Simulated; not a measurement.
Timings for C20H12F6S3: BLYP, RPA@PBE and more

C20H12F6S3 (SMILES FC(F)(F)Sc1ccc(Sc2ccc(Sc3ccc(C(F)(F)F)cc3)cc2)cc1) has 41 atoms, and is taken here as neutral and with spin multiplicity 1. A run at the RPA@PBE/def2-SVP level (478 basis functions) took 9.0 s, on one NVIDIA H100 GPU and 2 threads of an AMD EPYC 7R13 (Zen 3), building on an earlier run. Every run below took under a minute.

Neighbour distances: C–S 1.78 to 1.84 Å, C–F 1.34 to 1.36 Å, C–C 1.40 to 1.51 Å, C–H 1.10 Å. Single points, computed with an electronic-structure code. Settings: no search from other starts. Each one ran with one NVIDIA H100 GPU and 2 threads of an AMD EPYC 7R13 (Zen 3).

Method     Basis                      Energy (hartree)  Correlation energy (hartree)  HOMO–LUMO gap (eV)  Wall time  Notes
BLYP-D4    def2-TZVP (989 functions)  −2563.36453       –                             2.91                7.0 s      density fitting; started from an earlier run
revPBE-D4  def2-TZVP (989 functions)  −2563.14157       –                             2.93                6.5 s      density fitting; started from an earlier run
r²SCAN-D4  def2-TZVP (989 functions)  −2562.86279       –                             3.18                6.5 s      density fitting; started from an earlier run
HF         STO-3G (169 functions)     −2522.86289       –                             12.18               2.1 s
PBE0-D4    def2-TZVP (989 functions)  −2561.75048       –                             4.65                11 s       density fitting; started from an earlier run
MP2        def2-SVP (478 functions)   −2556.22514       −4.08267                      –                   8.0 s      41 frozen orbitals; started from an earlier run
RPA@PBE    def2-SVP (478 functions)   −2558.09269       −6.18760                      –                   9.0 s      41 frozen orbitals; started from an earlier run

No ratio to BLYP-D4/def2-TZVP is drawn for the higher levels, because of different settings or a start from an earlier run.

The RPA@PBE/def2-SVP run was launched with:
    dft run in.yaml --threads 2 --pin off --events-out ev --progress --plain --max-ram 22528MiB --backend cuda --devices 0, --max-vram 18GiB

Each time is the wall time of a single run on a shared host, where other jobs can slow it. Other jobs may have used the GPU too. The times of the program are those of a development build of December 2026. The results hold for the settings shown, and need not be converged.
